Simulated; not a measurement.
# How long does CCSD(T) take for BAsH4O2?

BAsH4O2 has 8 atoms, and is taken here as neutral and with spin multiplicity 1. A run at the CCSD(T)/def2-TZVPP level (197 basis functions) finished in 41 s, on 8 threads of an Arm Neoverse V1. Every run below took under a minute.

Neighbour distances: B–As 2.06 Å, B–O 1.35 to 1.36 Å, As–H 1.52 Å, O–H 0.96 Å. The geometry need not be a minimum. Single points, run with an electronic-structure code. Each run used 8 threads of an Arm Neoverse V1.

| Method | Basis | Energy (hartree) | Correlation energy (hartree) | HOMO–LUMO gap (eV) | Wall time | Notes |
| --- | --- | --- | --- | --- | --- | --- |
| LDA | def2-TZVPP (197 functions) | −2409.10655 | – | – | 0.60 s |  |
| PBE-D4 | def2-TZVPP (197 functions) | −2413.23000 | – | – | 0.85 s |  |
| B97M-V | def2-TZVPP (197 functions) | −2413.31658 | – | – | 3.6 s |  |
| r²SCAN-D4 | def2-TZVPP (197 functions) | −2413.66698 | – | – | 1.9 s |  |
| B3LYP-D4 | def2-TZVPP (197 functions) | −2413.82312 | – | – | 1.3 s |  |
| PBE0-D4 | def2-TZVPP (197 functions) | −2413.30049 | – | 7.45 | 1.2 s |  |
| ωB97M-V | def2-TZVPP (197 functions) | −2413.57865 | – | – | 3.7 s |  |
| PBE-QIDH | def2-TZVPP (197 functions) | −2412.95091 | – | – | 2.2 s | 12 frozen orbitals |
| MP2 | def2-QZVPP (380 functions) | −2412.36133 | −1.18016 | – | 7.5 s | 12 frozen orbitals |
| RPA@PBE | def2-TZVPP (197 functions) | −2412.39470 | −1.32304 | – | 2.4 s | 12 frozen orbitals |
| CCSD(T) | def2-TZVPP (197 functions) | −2412.02947 | −0.90189 | – | 41 s | 12 frozen orbitals |

At the same numerical settings on the same kind of machine, PBE-QIDH/def2-TZVPP took about 0.61 times as long as B97M-V/def2-TZVPP, RPA@PBE/def2-TZVPP about 0.68 times and CCSD(T)/def2-TZVPP about 12 times. A ratio under one can come from fewer iterations or a quieter host. No ratio to B97M-V/def2-TZVPP is drawn for MP2/def2-QZVPP, since the runs differ in settings.

The CCSD(T)/def2-TZVPP run was launched with `dft run in.yaml --threads 8 --pin off --events-out ev --progress --plain --max-ram 19148MiB`.

Times are wall-clock times, each measured once on a host shared with other jobs, which makes it rough. The times of the program are those of a development build of December 2026. Unless noted, its times include a search for a lower state from other starts. Results belong to these settings; their convergence is not shown here.
